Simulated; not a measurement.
# C3H15Al3O3: results and run times by method

C3H15Al3O3 has 24 atoms, and is taken here with a charge of −1 and with spin multiplicity 2. A run at the B3LYP-D4/def2-TZVP level (387 basis functions) finished in 2.0 min, on 4 threads of an Arm Neoverse V2, building on an earlier run.

Neighbour distances: Al–O 1.87 to 1.89 Å, C–O 1.44 to 1.45 Å, Al–H 1.60 Å, C–H 1.11 Å. Single points, computed with an electronic-structure code. Settings: def2-TZVP (387 functions); unrestricted; no search from other starts. Each one ran with 4 threads of an Arm Neoverse V2.

| Method | Energy (hartree) | Wall time | Notes |
| --- | --- | --- | --- |
| PBE-D4 | −1075.81665 | 36 s | started from an earlier run |
| B3LYP-D4 | −1076.76432 | 2.0 min | started from an earlier run |
| PBE0-D4 | −1075.90608 | 2.3 min |  |

No ratio to PBE-D4 is drawn for B3LYP-D4 or PBE0-D4, because of different settings or a start from an earlier run. The highest filled level lies above zero in at least one run, where the extra charge is then held only by the finite basis.

The B3LYP-D4 run was launched with `dft run in.yaml --threads 4 --pin off --events-out ev --progress --plain --max-ram 6963MiB`.

Times are wall-clock times, each measured once on a host shared with other jobs, which makes it rough. The times of the program are those of a development build of December 2026. Results belong to these settings; their convergence is not shown here.
